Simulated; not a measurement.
Ca26CoO27 at 2 levels of theory: results, times and hardware

The system is a supercell of composition Ca26CoO27. A run at the r²SCAN level (54 atoms, 2×2×2 k mesh) needed 5.7 min, on 4 threads of an Arm Neoverse V2.

Cell: 54 atoms, edges of 10.210 Å, angles of 60°, 13.94 Å³ per atom. Single points with forces, stress, populations and field gradients, computed with an electronic-structure code. Settings: a 2×2×2 k mesh; spin-polarised. Hardware for each run: 4 threads of an Arm Neoverse V2.

Method  Basis        Gap (eV)  Pressure (GPa)  Largest force (eV/Å)  Net moment (μB)  Wall time  Notes
PBE+U   PAW, 420 eV  2.86      0.0             0.052                 3.00             43 min     U = 3.4 eV on Co
r²SCAN  PAW, 500 eV  1.79      −2.7            –                     3.00             5.7 min

No cost ratio is given, since the runs differ in settings.

The r²SCAN run was launched with:
    dft run input.yaml --threads 4 --pin off --max-ram 10240MiB --backend cpu --events-out ev --progress --plain --runs-dir out

Each time is the wall time of a single run on a shared host, where other jobs can slow it. The times of the program are those of a development build of December 2026. With spin, its times can include a search for a lower state. Gaps lie between the cell's highest filled and lowest empty level on the k mesh. The results hold for the settings shown, and need not be converged.
